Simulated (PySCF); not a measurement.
# Timings for C3H9AlCl3P: PBE, B3LYP and more

C3H9AlCl3P (SMILES C[P+](C)(C)[Al-]([Cl])([Cl])[Cl]) has 17 atoms, and is taken here as neutral and with spin multiplicity 1. An NMR calculation at the B3LYP/pcSseg-1 level (216 basis functions) finished in 35 s in PySCF, on 1 thread of an Arm Neoverse V2. Every run below took under a minute.

Neighbour distances: Al–Cl 2.12 to 2.13 Å, Al–P 2.39 Å, C–P 1.82 Å, C–H 1.10 Å. NMR calculations, computed with PySCF 2.14.0 (with in-house routines). Settings: pcSseg-1 (216 functions); density fitting. Each one ran with 1 thread of an Arm Neoverse V2.

| Method | Mean C shielding (ppm) | Mean H shielding (ppm) | HOMO–LUMO gap (eV) | Wall time |
| --- | --- | --- | --- | --- |
| BLYP | 165.9 | 30.11 | 6.34 | 42 s |
| PBE | 170.9 | 29.94 | 6.30 | 42 s |
| B3LYP | 170.7 | 30.13 | 8.01 | 35 s |
| BHandHLYP | 176.6 | 30.18 | 10.36 | 37 s |
| mPW1PW91 | 175.4 | 30.05 | 8.45 | 36 s |

At the same numerical settings on the same kind of machine, B3LYP took about 0.84 times as long as PBE. A ratio under one can come from fewer iterations or a quieter host.

Each time is the wall time of a single run on a host shared with other jobs, which makes it rough. Results belong to these settings; their convergence is not shown here.
